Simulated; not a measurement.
# Timings for KLuO2: PBE, HSE06 and more

The system is a crystal of composition KLuO2. A run at the HSE06 level (4 atoms, 6×6×6 k mesh) took 2.5 min, on 2 threads of an Arm Neoverse V2. Every run below took under five minutes.

Cell: 4 atoms, space group R-3m, edges of 6.478 Å, angles of 30.2°, 15.21 Å³ per atom. Single points with forces, stress and bands on a path, run with an electronic-structure code. Settings: no spin polarisation. Each run used 2 threads of an Arm Neoverse V2.

| Method | Basis | k mesh | Gap (eV) | Pressure (GPa) | Largest force (eV/Å) | Wall time | Notes |
| --- | --- | --- | --- | --- | --- | --- | --- |
| PBE | PAW, 420 eV | 8×8×8 | 3.73 | 3.2 | 0.169 | 4.2 s |  |
| r²SCAN | PAW, 500 eV | 8×8×8 | 4.24 | 0.0 | 0.001 | 9.2 s | also fields on a grid |
| HSE06 | PAW, 420 eV | 6×6×6 | 5.45 | 1.2 | 0.020 | 2.5 min |  |
| PBE0 | PAW, 420 eV | 6×6×6 | 6.18 | 1.1 | 0.025 | 2.5 min |  |

No ratio to PBE is drawn for r²SCAN, HSE06 or PBE0, since the runs differ in settings.

Starting cell: 4 atoms, space group R-3m, edges of 6.540 Å, angles of 30.2°, 15.66 Å³ per atom. Relaxations of cell and atoms, run with an electronic-structure code. Further output: fields on a grid. Settings: an 8×8×8 k mesh; no spin polarisation. Each one ran with 2 threads of an Arm Neoverse V2.

| Method | Basis | Relaxed volume (Å³/atom) | Gap (eV) | Wall time |
| --- | --- | --- | --- | --- |
| PBEsol | PAW, 420 eV | 14.98 | 3.66 | 28 s |
| r²SCAN | PAW, 500 eV | 15.21 | 4.24 | 39 s |

No ratio is drawn from the two times, since the runs differ in settings.

The HSE06 run was launched with `dft run input.yaml --threads 2 --pin off --max-ram 2211MiB --backend cpu --events-out ev --progress --plain --runs-dir out`.

Each time is the wall time of a single run on a shared host, where other jobs can slow it. The program was a development build of December 2026, and later builds may differ in speed. Gaps are read on the k mesh, which can miss the band edges. The results hold for the settings shown, and need not be converged.
